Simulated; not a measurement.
How long does HSE06 take for Ti31ZnO63?

The system is a supercell of composition Ti31ZnO63. A run at the HSE06 level (95 atoms, 1×1×1 k mesh) finished in 8.2 min, on 8 threads of an Intel Xeon at 2.5 GHz (Skylake/Cascade Lake).

Cell: 95 atoms, edges of 11.017, 11.017 and 13.134 Å, angles of 53.4°, 53.4° and 73.2°, 10.76 Å³ per atom. Single points with forces, run with an electronic-structure code. Settings: no spin polarisation. Each run used 8 threads of an Intel Xeon at 2.5 GHz (Skylake/Cascade Lake).

Method  Basis                         k mesh         Gap (eV)  Largest force (eV/Å)  Wall time
PBE     PAW (an earlier set), 420 eV  1×1×1 shifted  2.23      0.110                 40 s
r²SCAN  PAW (an earlier set), 500 eV  1×1×1          2.48      0.191                 40 s
HSE06   PAW (an earlier set), 420 eV  1×1×1          3.66      0.843                 8.2 min

No ratio to PBE is drawn for r²SCAN or HSE06, since the runs differ in settings.

The HSE06 run was launched with:
    dft run input.yaml --threads 8 --pin off --max-ram 19783MiB --backend cpu --events-out ev --progress --plain --runs-dir out

Times are wall-clock times, each measured once on a shared host, where other jobs can slow it. The times of the program are those of a development build of December 2026. Gaps lie between the cell's highest filled and lowest empty level on the k mesh. The 1×1×1 mesh is coarse, and a denser one would cost more. Results belong to these settings; their convergence is not shown here.
